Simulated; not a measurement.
How long does PBE0 take for CH5B3?

CH5B3 has 9 atoms, and is taken here as neutral and with spin multiplicity 1. A geometry optimisation at the PBE0-D4/def2-TZVP level (154 basis functions) needed 66 s, on 2 threads of an Intel Xeon Platinum 8259CL (Cascade Lake). Every run below took under five minutes.

Neighbour distances at the start: B–C 1.49 to 1.64 Å, B–B 1.50 Å, B–H 1.20 to 1.27 Å. Geometry optimisation, computed with an electronic-structure code. Settings: def2-TZVP (154 functions). PBE0-D4 took 66 s on 2 threads of an Intel Xeon Platinum 8259CL (Cascade Lake). Result: energy −115.34350 hartree, dipole 2.88 D.

Neighbour distances at the start: B–C 1.54 to 1.73 Å, B–B 1.46 Å, B–H 1.15 to 1.23 Å. Geometry optimisation, computed with an electronic-structure code. Settings: def2-SVP (81 functions). PBE-D4 took 15 s on 2 threads of an Intel Xeon Platinum 8259CL (Cascade Lake). Result: energy −115.20397 hartree, dipole 1.87 D.

The PBE0-D4/def2-TZVP run was launched with:
    dft run in.yaml --threads 2 --pin off --events-out ev --progress --plain --max-ram 4352MiB

Times are wall-clock times, each measured once on a host shared with other jobs, which makes it rough. The program was a development build of December 2026, and later builds may differ in speed. Unless noted, its times include a search for a lower state from other starts. The results hold for the settings shown, and need not be converged.
